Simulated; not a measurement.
# How long does PBE0 take for Ga9As9H24?

Ga9As9H24 has 42 atoms, and is taken here as neutral and with spin multiplicity 1. A run at the PBE0-D4/def2-TZVP level (1008 basis functions) finished in 12 s, on one NVIDIA H100 GPU and 11 threads of an AMD EPYC 7R13 (Zen 3), building on an earlier run.

Neighbour distances: Ga–As 2.47 to 2.56 Å, As–H 1.53 Å, Ga–H 1.58 Å. Single points, run with an electronic-structure code. Settings: def2-TZVP (1008 functions); no search from other starts; density fitting; started from an earlier run. Hardware for each run: one NVIDIA H100 GPU and 11 threads of an AMD EPYC 7R13 (Zen 3).

| Method | Energy (hartree) | HOMO–LUMO gap (eV) | Dipole (D) | Wall time | Notes |
| --- | --- | --- | --- | --- | --- |
| PBE-D4 | −37455.89324 | 3.71 | 2.99 | 8.0 s | also forces |
| r²SCAN-D4 | −37461.36510 | 4.12 | – | 7.5 s |  |
| PBE0-D4 | −37456.86980 | 5.36 | – | 12 s |  |

No ratio to PBE-D4 is drawn for r²SCAN-D4 or PBE0-D4, since the runs differ in settings.

The PBE0-D4 run was launched with `dft run in.yaml --threads 11 --pin off --events-out ev --progress --plain --max-ram 174080MiB --backend cuda --devices 0, --max-vram 75GiB`.

Times are wall-clock times, each measured once on a host shared with other jobs, which makes it rough. The program was a development build of December 2026, and later builds may differ in speed. The results hold for the settings shown, and need not be converged.
